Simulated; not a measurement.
Co2Si5: results and run times by method

Co2Si5 has 7 atoms, and is taken here as neutral and with spin multiplicity 3, which need not be its ground state. A run at the MP2/def2-TZVP level (275 basis functions) needed 59 s, on 4 threads of an Arm Neoverse V2, building on an earlier run. Every run below took under five minutes.

Neighbour distances: Co–Co 2.33 Å, Co–Si 2.22 to 2.50 Å, Si–Si 2.34 to 2.47 Å. Single points, run with an electronic-structure code. Settings: unrestricted; no search from other starts. Each run used 4 threads of an Arm Neoverse V2.

Method      Basis                      Energy (hartree)  Correlation energy (hartree)  Wall time  Notes
LDA         def2-TZVP (275 functions)  −4202.39083       –                             9.5 s      started from an earlier run
PBE-D4      def2-TZVP (275 functions)  −4212.00358       –                             25 s       started from an earlier run
r²SCAN-D4   def2-TZVP (275 functions)  −4212.96639       –                             98 s       started from an earlier run
HF          STO-3G (81 functions)      −4160.59794       –                             13 s
PBE0-D4     def2-TZVP (275 functions)  −4212.00370       –                             70 s       started from an earlier run
r²SCANh-D4  def2-TZVP (275 functions)  −4212.87946       –                             2.4 min    started from an earlier run
MP2         def2-TZVP (275 functions)  −4208.88260       −1.63286                      59 s       35 frozen orbitals; started from an earlier run

No ratio to PBE-D4/def2-TZVP is drawn for the higher levels, because of a start from an earlier run. ⟨S²⟩ of the unrestricted determinant reaches 6.18, against 2.00 for a pure spin state.

The MP2/def2-TZVP run was launched with:
    dft run in.yaml --threads 4 --pin off --events-out ev --progress --plain --max-ram 4787MiB

Each time is the wall time of a single run on a shared host, where other jobs can slow it. The times of the program are those of a development build of December 2026. Results belong to these settings; their convergence is not shown here.
